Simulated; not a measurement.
# How long does r²SCAN take for C5H7Cl2F?

C5H7Cl2F (SMILES CC=C(C)C(F)(Cl)Cl) has 15 atoms, and is taken here as neutral and with spin multiplicity 1. A run at the r²SCAN-D4/def2-SVP level (155 basis functions) needed 2.7 s, on 4 threads of an Arm Neoverse V1. Every run below took under ten seconds.

Neighbour distances: C–Cl 1.79 Å, C–F 1.35 Å, C–C 1.33 to 1.50 Å, C–H 1.08 to 1.09 Å. Single points, run with an electronic-structure code. Each one ran with 4 threads of an Arm Neoverse V1.
- r²SCAN-D4 (def2-SVP, 155 functions; no search from other starts): 2.7 s; energy −1214.24158 hartree
- HF (STO-3G, 55 functions): 0.28 s; energy −1198.26975 hartree

No cost ratio is given, since the runs differ in settings.

The r²SCAN-D4/def2-SVP run was launched with `dft run input.yaml --threads 4 --pin off --max-ram 7830MiB --events-out events.jsonl --progress --plain --runs-dir runs`.

Each time is the wall time of a single run on a shared host, where other jobs can slow it. The program was a development build of December 2026, and later builds may differ in speed. Unless noted, its times include a search for a lower state from other starts. The results hold for the settings shown, and need not be converged.
